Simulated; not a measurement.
# CH6GeS at 2 levels of theory: results, times and hardware

CH6GeS has 9 atoms, and is taken here as neutral and with spin multiplicity 1. A run at the r²SCAN-D4/def2-SVP level (94 basis functions) finished in 1.5 s, on 2 threads of an Arm Neoverse V1. Every run below took under ten seconds.

Neighbour distances include: Ge–S 2.44 Å, Ge–C 2.04 Å, C–S 1.84 Å, Ge–H 1.61 Å. No bond of normal length joins CH4GeS, H and H, which come within 0.79 Å. Single points, computed with an electronic-structure code. Each one ran with 2 threads of an Arm Neoverse V1.

| Method | Basis | Energy (hartree) | Wall time | Notes |
| --- | --- | --- | --- | --- |
| r²SCAN-D4 | def2-SVP (94 functions) | −2516.36103 | 1.5 s | no search from other starts |
| HF | STO-3G (38 functions) | −2485.70657 | 0.16 s |  |

No cost ratio is given, since the runs differ in settings.

The r²SCAN-D4/def2-SVP run was launched with `dft run input.yaml --threads 2 --pin off --max-ram 4350MiB --events-out events.jsonl --progress --plain --runs-dir runs`.

Each time is the wall time of a single run on a shared host, where other jobs can slow it. The program was a development build of December 2026, and later builds may differ in speed. Unless noted, its times include a search for a lower state from other starts. Results belong to these settings; their convergence is not shown here.
